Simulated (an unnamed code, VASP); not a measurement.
# How long does HSE06 take for Zn2SeS?

The system is a crystal of composition Zn2SeS. A run at the HSE06 level (4 atoms, 4×4×4 k mesh) needed 37 min in VASP, with 1 MPI rank on an AMD EPYC (Zen 5).

Cell: 4 atoms, space group P4/mmm, edges of 3.675, 3.675 and 5.192 Å, angles of 90°, 17.53 Å³ per atom. Single points with forces and stress, computed with VASP 6.6.1. Settings: no spin polarisation.

| Method | Basis | k mesh | Gap (eV) | Pressure (GPa) | Wall time | Hardware |
| --- | --- | --- | --- | --- | --- | --- |
| PBE | PAW (S, Se, Zn), 500 eV | 6×6×4 | none | 2.4 | 66 s | 1 MPI rank, Intel Xeon (Emerald Rapids) |
| r²SCAN | PAW (S, Se, Zn), 550 eV | 6×6×4 | none | 0.1 | 91 s | 1 MPI rank, Intel Xeon (Emerald Rapids) |
| HSE06 | PAW (S, Se, Zn), 400 eV | 4×4×4 | none | 0.7 | 37 min | 1 MPI rank, AMD EPYC (Zen 5) |

No ratio to PBE is drawn for r²SCAN or HSE06, since the runs differ in hardware or settings. The times of r²SCAN and HSE06 include a first step with PBE, which took 20 s and 12 s.

The cell is the same as above. Single points with forces and stress, run with the unnamed code. Settings: no spin polarisation.

| Method | Basis | k mesh | Gap (eV) | Pressure (GPa) | Notes |
| --- | --- | --- | --- | --- | --- |
| PBE | PAW, 420 eV | 6×6×4 | none | 2.2 | also fields on a grid |
| r²SCAN | PAW, 500 eV | 8×8×6 | none | 0.0 | also bands on a path |
| HSE06 | PAW, 420 eV | 4×4×2 | none | 1.1 | also fields on a grid |

No ratio to PBE is drawn for r²SCAN or HSE06, since the runs differ in hardware or settings.

Starting cell: 4 atoms, space group P4/mmm, edges of 3.711, 3.711 and 5.231 Å, angles of 90°, 18.01 Å³ per atom. Relaxation of cell and atoms, run with VASP 6.6.1. Settings: plane waves to 550 eV with PAW (S, Se, Zn); a 6×6×4 k mesh; no spin polarisation. r²SCAN took 10 min with 1 MPI rank on an Intel Xeon (Emerald Rapids). Result: relaxed volume 17.55 Å³/atom, no gap.

The time of r²SCAN includes a first relaxation with PBE, which took 49 s.

Each step of the HSE06 (VASP) run was launched with `mpirun -np 1 vasp_std > vasp.out`.

Times are wall-clock times, each measured once on a host shared with other jobs, which makes it rough. The unnamed code was a development build of December 2026. The 4×4×2 mesh is coarse, and a denser one would cost more. The results hold for the settings shown, and need not be converged.
